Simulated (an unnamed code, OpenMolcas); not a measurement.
# The cost of calculations on C2H2Te

C2H2Te (SMILES C#C[TeH]) has 5 atoms, and is taken here as neutral and with spin multiplicity 1. A run at the CCSD(T)/def2-TZVPP level (140 basis functions) took 28 s in the unnamed code, on 2 threads of an Arm Neoverse V1.

Neighbour distances: C–Te 2.02 Å, C–C 1.20 Å, Te–H 1.66 Å, C–H 1.07 Å. Single points, computed with the unnamed code. Settings: core potential. Each run used 2 threads of an Arm Neoverse V1.

| Method | Basis | Energy (hartree) | Correlation energy (hartree) | HOMO–LUMO gap (eV) | Dipole (D) | Wall time | Notes |
| --- | --- | --- | --- | --- | --- | --- | --- |
| LDA | def2-TZVPP (140 functions) | −344.26373 | – | 3.57 | – | 0.80 s |  |
| BLYP-D4 | def2-TZVPP (140 functions) | −345.31002 | – | 3.49 | – | 1.4 s |  |
| B97M-V | def2-TZVPP (140 functions) | −345.37070 | – | 3.94 | – | 6.5 s |  |
| r²SCAN-D4 | def2-TZVPP (140 functions) | −345.43342 | – | 3.97 | 0.39 | 3.5 s | also forces |
| HSE06-D4 | def2-TZVPP (140 functions) | −345.28552 | – | 4.66 | – | 2.0 s |  |
| LC-ωPBE | def2-TZVPP (140 functions) | −345.34642 | – | 10.12 | – | 1.8 s |  |
| PBE0-D4 | def2-TZVPP (140 functions) | −345.29194 | – | 5.43 | – | 1.7 s |  |
| PBE-QIDH | def2-TZVPP (140 functions) | −345.11224 | – | – | – | 3.5 s | 6 frozen orbitals |
| MP2 | def2-QZVPP (256 functions) | −344.79705 | −0.94555 | – | – | 8.0 s | 6 frozen orbitals |
| RPA@PBE | def2-TZVPP (140 functions) | −344.89336 | −1.07919 | – | – | 3.6 s | 6 frozen orbitals |
| CCSD(T) | def2-TZVPP (140 functions) | −344.62964 | −0.78329 | – | – | 28 s | 6 frozen orbitals |

At the same numerical settings on the same kind of machine, PBE-QIDH/def2-TZVPP took about 2.6 times as long as BLYP-D4/def2-TZVPP, RPA@PBE/def2-TZVPP about 2.7 times and CCSD(T)/def2-TZVPP about 20 times. No ratio to BLYP-D4/def2-TZVPP is drawn for r²SCAN-D4/def2-TZVPP or MP2/def2-QZVPP, since the runs differ in settings.

Another geometry was used too. Neighbour distances: C–Te 2.04 Å, C–C 1.20 Å, Te–H 1.65 Å, C–H 1.05 Å. Single points, run with OpenMolcas 26.06. Hardware for each run: 1 thread of an Arm Neoverse V2.

| Method | Basis | Energy (hartree) | Correlation energy (hartree) | HOMO–LUMO gap (eV) | Dipole (D) | Notes |
| --- | --- | --- | --- | --- | --- | --- |
| PBE | 3-21G | −6661.55882 | – | 3.55 | 0.54 | also forces |
| HF | def2-SVP (64 functions) | −343.74206 | – | 10.96 | 0.37 | core potential; also forces |
| PBE0 | def2-SVP (64 functions) | −345.18661 | – | 5.41 | 0.54 | core potential; also forces |
| MP2 | 3-21G | −6659.31658 | −0.22590 | – | – | 20 frozen orbitals |
| CCSD | 3-21G | −6659.82565 | −0.24880 | – | – | 20 frozen orbitals; RICD fitting |

The CCSD(T)/def2-TZVPP run was launched with `dft run in.yaml --threads 2 --pin off --events-out ev --progress --plain --max-ram 4352MiB`.

Times are wall-clock times, each measured once on a host shared with other jobs, which makes it rough. The times of the unnamed code are those of a development build of December 2026. Unless noted, its times include a search for a lower state from other starts. The results hold for the settings shown, and need not be converged.
